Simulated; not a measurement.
# Timings for C6H16N2O2W: PBE, PBE0 and more

C6H16N2O2W has 27 atoms, and is taken here with a charge of −1 and with spin multiplicity 2. A run at the PBE0-D4/def2-TZVP level (446 basis functions) finished in 53 s, on 4 threads of an AMD EPYC 7B13 (Zen 3). Every run below took under a minute.

Neighbour distances include: W–O 1.90 Å, W–N 1.77 Å, C–O 1.43 Å, C–C 1.53 Å. Single points, computed with an electronic-structure code. Settings: def2-TZVP (446 functions); unrestricted; no search from other starts; core potential. Each one ran with 4 threads of an AMD EPYC 7B13 (Zen 3).

| Method | Energy (hartree) | Wall time | Notes |
| --- | --- | --- | --- |
| BLYP-D4 | −565.48234 | 19 s | started from an earlier run |
| PBE-D4 | −565.08093 | 51 s | started from an earlier run |
| PBE0-D4 | −565.05027 | 53 s |  |

No ratio to PBE-D4 is drawn for PBE0-D4, since the runs differ in settings. The highest filled level lies above zero in at least one run, where the extra charge is then held only by the finite basis.

The PBE0-D4 run was launched with `dft run in.yaml --threads 4 --pin off --events-out ev --progress --plain --max-ram 6963MiB`.

Each time is the wall time of a single run on a host shared with other jobs, which makes it rough. The times of the program are those of a development build of December 2026. Results belong to these settings; their convergence is not shown here.
